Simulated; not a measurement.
# SnSiH6O at 8 levels of theory: results, times and hardware

SnSiH6O has 9 atoms, and is taken here with a charge of +1 and with spin multiplicity 2. A run at the CCSD(T)/def2-SVP level (88 basis functions) finished in 37 s, on 1 thread of an Arm Neoverse V2. Every run below took under a minute.

Neighbour distances: Sn–O 2.11 Å, Si–O 1.67 Å, Sn–H 1.69 to 1.71 Å, Si–H 1.48 to 1.54 Å. Single points, run with an electronic-structure code. Settings: def2-SVP (88 functions); unrestricted; core potential. Each one ran with 1 thread of an Arm Neoverse V2.

| Method | Energy (hartree) | Correlation energy (hartree) | Wall time | Notes |
| --- | --- | --- | --- | --- |
| PBE | −581.88130 | – | 5.4 s |  |
| r²SCAN | −582.14032 | – | 14 s |  |
| HF | −580.18369 | – | 5.4 s |  |
| B3LYP | −582.22457 | – | 8.1 s |  |
| PBE0-D4 | −581.92263 | – | 7.5 s |  |
| ωB97M-V | −582.00352 | – | 28 s |  |
| MP2 | −580.53753 | −0.35384 | 3.9 s | 10 frozen orbitals |
| CCSD(T) | −580.61038 | −0.42669 | 37 s | 10 frozen orbitals |

No ratio to PBE is drawn for the higher levels, because of different settings or searches for a lower state. MP2 gives 83 % of the correlation energy of CCSD(T).

The CCSD(T) run was launched with `dft run molecule.yaml --threads 1 --pin off --max-ram 3480MiB --events-out events.jsonl --progress --plain --runs-dir runs`.

Times are wall-clock times, each measured once on a host shared with other jobs, which makes it rough. The times of the program are those of a development build of December 2026. Unless noted, its times include a search for a lower state from other starts. Results belong to these settings; their convergence is not shown here.
